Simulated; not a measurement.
# Timings for Ga47CN48: PBE, HSE06 and more

The system is a supercell of composition Ga47CN48. A run at the HSE06 level (96 atoms, 1×1×1 shifted k mesh) finished in 1.8 min, on one NVIDIA H100 GPU and 4 threads of an AMD EPYC 7R13 (Zen 3), building on an earlier run. Every run below took under five minutes.

Cell: 96 atoms, edges of 11.150, 11.150 and 10.487 Å, angles of 90°, 90° and 120°, 11.76 Å³ per atom. Single points with forces, run with an electronic-structure code. Settings: spin-polarised; total moment held. Hardware for each run: one NVIDIA H100 GPU and 4 threads of an AMD EPYC 7R13 (Zen 3).
- PBE (plane waves to 420 eV with PAW (an earlier set); 2×2×2 shifted mesh; started from an earlier run; also populations, field gradients and analysis of states): 35 s; gap 0.14 eV, largest force 0.111 eV/Å, net moment 1.00 μB
- r²SCAN (plane waves to 500 eV with PAW (an earlier set); 1×1×1 shifted mesh): 12 s; gap 0.92 eV, largest force 0.491 eV/Å, net moment 1.00 μB
- HSE06 (plane waves to 420 eV with PAW (an earlier set); 1×1×1 shifted mesh; started from an earlier run; also populations, field gradients and analysis of states): 1.8 min; gap 1.44 eV, largest force 0.452 eV/Å, net moment 1.00 μB

No ratio to PBE is drawn for r²SCAN or HSE06, since the runs differ in settings.

Times are wall-clock times, each measured once on a shared host, where other jobs can slow it. Other jobs may have used the GPU too. The program was a development build of December 2026, and later builds may differ in speed. With spin, its times can include a search for a lower state. Gaps lie between the cell's highest filled and lowest empty level on the k mesh. Results belong to these settings; their convergence is not shown here.
